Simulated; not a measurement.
# Sr2AlO: results and run times by method

The system is a crystal of composition Sr2AlO. A run at the r²SCAN level (8 atoms, 12×12×2 k mesh) needed 13 s, on 1 thread of an AMD EPYC 9R45 (Zen 5). Every run below took under a minute.

Cell: 8 atoms, space group P-3m1, edges of 3.816, 3.816 and 16.261 Å, angles of 90°, 90° and 120°, 25.63 Å³ per atom. Single points with forces and stress, computed with an electronic-structure code. Settings: no spin polarisation. Each run used 1 thread of an AMD EPYC 9R45 (Zen 5).
- PBE (plane waves to 420 eV with PAW; 6×6×2 mesh): 2.3 s; no gap, pressure 0.0 GPa, largest force 0.166 eV/Å
- r²SCAN (plane waves to 500 eV with PAW; 12×12×2 mesh): 13 s; no gap, pressure −0.6 GPa, largest force 0.111 eV/Å

No ratio is drawn from the two times, since the runs differ in settings.

The r²SCAN run was launched with `dft run input.yaml --threads 1 --pin off --max-ram 2560MiB --backend cpu --events-out ev --progress --plain --runs-dir out`.

Each time is the wall time of a single run on a shared host, where other jobs can slow it. The program was a development build of December 2026, and later builds may differ in speed. The results hold for the settings shown, and need not be converged.
